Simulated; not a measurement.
# What r²SCAN and CCSD(T) cost for Si2PH5

Si2PH5 (SMILES [SiH2][SiH]=[PH2+]) has 8 atoms, and is taken here with a charge of +1 and with spin multiplicity 2. A run at the CCSD(T)/def2-SVP level (79 basis functions) took 8.1 s, on 1 thread of an Arm Neoverse V2. Every run below took under a minute.

Neighbour distances: Si–P 2.20 Å, Si–Si 2.24 Å, P–H 1.42 to 1.43 Å, Si–H 1.48 to 1.49 Å. Single points, computed with an electronic-structure code. Settings: unrestricted. Each one ran with 1 thread of an Arm Neoverse V2.

| Method | Basis | Energy (hartree) | Correlation energy (hartree) | Wall time | Notes |
| --- | --- | --- | --- | --- | --- |
| PBE0 | def2-TZVPD (174 functions) | −922.66202 | – | 16 s | also forces |
| MP2 | def2-TZVPP (196 functions) | −921.59804 | −0.35596 | 8.7 s | 15 frozen orbitals |
| CCSD(T) | def2-SVP (79 functions) | −921.26806 | −0.35336 | 8.1 s | 15 frozen orbitals |

No ratio to PBE0/def2-TZVPD is drawn for MP2/def2-TZVPP or CCSD(T)/def2-SVP, since the runs differ in settings.

Another geometry was used too. Neighbour distances: Si–P 2.23 Å, Si–Si 2.27 Å, P–H 1.40 Å, Si–H 1.46 to 1.47 Å. Single point, computed with an electronic-structure code. Settings: def2-SVP (79 functions); unrestricted; no search from other starts. r²SCAN-D4 took 5.7 s on 1 thread of an Arm Neoverse V2. Result: energy −922.62346 hartree.

The CCSD(T)/def2-SVP run was launched with `dft run input.yaml --threads 1 --pin off --max-ram 2610MiB --events-out events.jsonl --progress --plain --runs-dir runs`.

Times are wall-clock times, each measured once on a host shared with other jobs, which makes it rough. The times of the program are those of a development build of December 2026. Unless noted, its times include a search for a lower state from other starts. The results hold for the settings shown, and need not be converged.
